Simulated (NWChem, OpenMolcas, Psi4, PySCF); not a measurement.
# What PBE and CCSD cost for CHClF2

CHClF2 (SMILES FC(F)Cl) has 5 atoms, and is taken here as neutral and with spin multiplicity 3, which need not be its ground state. A run at the CCSD/6-311+G** level (102 basis functions) needed 3.1 min in Psi4, on 1 thread of an AMD EPYC 7R43 (Zen 3).

Neighbour distances: C–Cl 1.76 Å, C–F 1.33 Å, C–H 1.09 Å. Single points, run with Psi4 1.11. Settings: 6-311+G** (102 functions); unrestricted.

| Method | Energy (hartree) | Correlation energy (hartree) | Dipole (D) | Wall time | Hardware | Notes |
| --- | --- | --- | --- | --- | --- | --- |
| BLYP | −698.38194 | – | 0.91 | 51 s | 1 thread, Intel Xeon Platinum 8259CL (Cascade Lake) | also forces |
| PBE | −697.98961 | – | 0.94 | 70 s | 1 thread, Intel Xeon Platinum 8259CL (Cascade Lake) | also forces |
| r²SCAN | −698.27132 | – | 1.23 | 92 s | 1 thread, Intel Xeon Platinum 8259CL (Cascade Lake) | also forces |
| HF | −696.63775 | – | 1.80 | 8.1 s | 1 thread, AMD EPYC 7571 |  |
| HSE06 | −698.05877 | – | 1.30 | 47 s | 1 thread, Intel Xeon 6975P-C (Granite Rapids) |  |
| M06-2X | −698.29868 | – | 1.52 | 1.8 min | 1 thread, Intel Xeon Platinum 8259CL (Cascade Lake) | also forces |
| ωB97M-V | −698.31182 | – | 1.37 | 2.2 min | 1 thread, Intel Xeon 6975P-C (Granite Rapids) |  |
| DSD-PBEP86 | −697.67749 | – | – | 33 s | 1 thread, Intel Xeon Platinum 8259CL (Cascade Lake) | 8 frozen orbitals; density fitting for correlation |
| MP2 | −697.30990 | −0.67215 | – | 18 s | 1 thread, AMD EPYC 7571 | 8 frozen orbitals |
| MP3 | −697.32234 | −0.68459 | – | 30 s | 1 thread, Intel Xeon Platinum 8259CL (Cascade Lake) | 8 frozen orbitals |
| CCSD | −697.33460 | −0.69685 | – | 3.1 min | 1 thread, AMD EPYC 7R43 (Zen 3) | 8 frozen orbitals |

On like hardware and at like settings, M06-2X took about 2.1 times as long as BLYP. No ratio to BLYP is drawn for the other higher levels, since the runs differ in hardware or settings. MP2 gives 96 % of the correlation energy of CCSD.

The geometry is the same as above. Single points, computed with PySCF 2.14.0. Settings: 6-311+G** (102 functions); unrestricted. Each one ran with 1 thread of an Arm Neoverse V1.

| Method | Energy (hartree) | Dipole (D) | Notes |
| --- | --- | --- | --- |
| PBE | −697.98961 | 0.94 |  |
| r²SCAN | −698.27134 | 1.23 |  |
| PBE0 | −698.01852 | 1.30 |  |
| B2PLYP | −698.08226 | – | 8 frozen orbitals |

The geometry is the same as above. Single points, computed with OpenMolcas 26.06. Settings: 6-311+G** (102 functions); unrestricted. Hardware for each run: 1 thread of an Arm Neoverse V1.

| Method | Energy (hartree) | Dipole (D) |
| --- | --- | --- |
| PBE | −697.98961 | 0.94 |
| r²SCAN | −698.27138 | 1.23 |
| HF | −696.63775 | 1.80 |
| B3LYP | −698.42015 | 1.26 |

The geometry is the same as above. Single points, computed with NWChem 7.3.0. Settings: 6-311+G** (102 functions); unrestricted.

| Method | Energy (hartree) | Correlation energy (hartree) | Dipole (D) | Hardware | Notes |
| --- | --- | --- | --- | --- | --- |
| SVWN5 | −695.32261 | – | 0.95 | 1 thread, Intel Xeon Platinum 8259CL (Cascade Lake) |  |
| r²SCAN | −698.27135 | – | – | 1 thread, Intel Xeon Platinum 8259CL (Cascade Lake) |  |
| B3LYP | −698.42015 | – | – | 1 thread, Intel Xeon Platinum 8259CL (Cascade Lake) |  |
| B2PLYP | −698.08226 | – | – | 1 thread, AMD EPYC 7R13 (Zen 3) | 8 frozen orbitals |
| MP2 | −697.30990 | −0.67215 | – | 1 thread, Intel Xeon 6975P-C (Granite Rapids) | 8 frozen orbitals |

The CCSD run was launched with `python job.py`.

Each time is the wall time of a single run on a host shared with other jobs, which makes it rough. The results hold for the settings shown, and need not be converged.
